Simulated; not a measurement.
# Timings for C3H3F3: HF and r²SCAN

C3H3F3 (SMILES F.FC1(F)C=C1) has 9 atoms, and is taken here as neutral and with spin multiplicity 1. A run at the r²SCAN-D4/def2-SVP level (99 basis functions) needed 1.5 s, on 2 threads of an Arm Neoverse V2. Every run below took under ten seconds.

Neighbour distances: C–F 1.35 to 1.37 Å, C–C 1.32 to 1.46 Å, F–H 0.94 Å, C–H 1.06 Å. No bond of normal length joins C3H2F2 and HF, which come within 1.98 Å. Single points, run with an electronic-structure code. Hardware for each run: 2 threads of an Arm Neoverse V2.

| Method | Basis | Energy (hartree) | Wall time | Notes |
| --- | --- | --- | --- | --- |
| r²SCAN-D4 | def2-SVP (99 functions) | −415.03916 | 1.5 s | no search from other starts |
| HF | STO-3G (33 functions) | −407.90197 | 0.12 s |  |

No cost ratio is given, since the runs differ in settings.

The r²SCAN-D4/def2-SVP run was launched with `dft run input.yaml --threads 2 --pin off --max-ram 4350MiB --events-out events.jsonl --progress --plain --runs-dir runs`.

Each time is the wall time of a single run on a shared host, where other jobs can slow it. The times of the program are those of a development build of December 2026. Unless noted, its times include a search for a lower state from other starts. The results hold for the settings shown, and need not be converged.
